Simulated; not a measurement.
# SrRh3: results and run times by method

The system is a crystal of composition SrRh3. A run at the r²SCAN level (4 atoms, 12×12×6 k mesh) needed 20 s, on 1 thread of an Intel Xeon Platinum 8488C (Sapphire Rapids).

Starting cell: 4 atoms, space group P6/mmm, edges of 5.035, 5.035 and 3.449 Å, angles of 90°, 90° and 120°, 18.93 Å³ per atom. Relaxation of cell and atoms, computed with an electronic-structure code. Settings: plane waves to 420 eV with PAW; a 5×5×6 k mesh; no spin polarisation. PBE took 16 s on 1 thread of an Intel Xeon Platinum 8488C (Sapphire Rapids). Result: relaxed volume 18.45 Å³/atom, no gap.

Another cell: 4 atoms, space group P6/mmm, edges of 4.477, 4.477 and 5.574 Å, angles of 90°, 90° and 120°, 24.19 Å³ per atom. Single point with forces and stress, computed with an electronic-structure code. Settings: plane waves to 500 eV with PAW; a 12×12×6 k mesh; no spin polarisation. r²SCAN took 20 s on 1 thread of an Intel Xeon Platinum 8488C (Sapphire Rapids). Result: no gap, pressure −2.6 GPa.

The r²SCAN run was launched with `dft run input.yaml --threads 1 --pin off --max-ram 2560MiB --backend cpu --events-out ev --progress --plain --runs-dir out`.

Times are wall-clock times, each measured once on a shared host, where other jobs can slow it. The times of the program are those of a development build of December 2026. The results hold for the settings shown, and need not be converged.
